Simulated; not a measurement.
# The cost of calculations on CH10Ge2Si

CH10Ge2Si (SMILES [SiH3][CH2][GeH2][GeH3]) has 14 atoms, and is taken here as neutral and with spin multiplicity 1. A run at the CCSD(T)/def2-SVP level (146 basis functions) finished in 28 s, on 4 threads of an Arm Neoverse V2. Every run below took under a minute.

Neighbour distances include: Ge–Ge 2.44 Å, Ge–C 1.98 Å, Si–C 1.89 Å, Ge–H 1.54 to 1.55 Å. Single points, run with an electronic-structure code. Hardware for each run: 4 threads of an Arm Neoverse V2.

| Method | Basis | Energy (hartree) | Correlation energy (hartree) | Wall time | Notes |
| --- | --- | --- | --- | --- | --- |
| MP2 | def2-TZVPP (309 functions) | −4484.22337 | −0.83802 | 8.4 s | 24 frozen orbitals |
| CCSD(T) | def2-SVP (146 functions) | −4483.50715 | −0.79778 | 28 s | 24 frozen orbitals |

No cost ratio is given, since the runs differ in settings.

Another geometry was used too. Neighbour distances include: Ge–Ge 2.38 Å, Ge–C 1.97 Å, Si–C 1.90 Å, Ge–H 1.50 to 1.52 Å. Single point, run with an electronic-structure code. Settings: def2-SVP (146 functions); no search from other starts. r²SCAN-D4 took 2.5 s on 4 threads of an Arm Neoverse V2. Result: energy −4486.90430 hartree.

The CCSD(T)/def2-SVP run was launched with `dft run input.yaml --threads 4 --pin off --max-ram 7830MiB --events-out events.jsonl --progress --plain --runs-dir runs`.

Times are wall-clock times, each measured once on a shared host, where other jobs can slow it. The program was a development build of December 2026, and later builds may differ in speed. Unless noted, its times include a search for a lower state from other starts. Results belong to these settings; their convergence is not shown here.
